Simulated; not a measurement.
# How long does PBE0 take for C7H14O2P2Pt?

C7H14O2P2Pt has 26 atoms, and is taken here as neutral and with spin multiplicity 3, which need not be its ground state. A run at the PBE0-D4/def2-SVP level (264 basis functions) took 42 s, on 6 threads of an Intel Xeon at 2.5 GHz. Every run below took under five minutes.

Neighbour distances include: Pt–P 2.46 Å, Pt–C 1.92 Å, C–P 1.85 to 1.87 Å, C–O 1.17 Å. Single points, computed with an electronic-structure code. Settings: def2-SVP (264 functions); unrestricted; no search from other starts; core potential. Each run used 6 threads of an Intel Xeon at 2.5 GHz.

| Method | Energy (hartree) | Wall time | Notes |
| --- | --- | --- | --- |
| PBE-D4 | −1226.37127 | 37 s | started from an earlier run |
| r²SCAN-D4 | −1226.90032 | 82 s | started from an earlier run |
| PBE0-D4 | −1226.38854 | 42 s |  |

No ratio to PBE-D4 is drawn for r²SCAN-D4 or PBE0-D4, because of different settings or a start from an earlier run.

The PBE0-D4 run was launched with `dft run in.yaml --threads 6 --pin off --events-out ev --progress --plain --max-ram 7833MiB`.

Each time is the wall time of a single run on a shared host, where other jobs can slow it. The times of the program are those of a development build of December 2026. The results hold for the settings shown, and need not be converged.
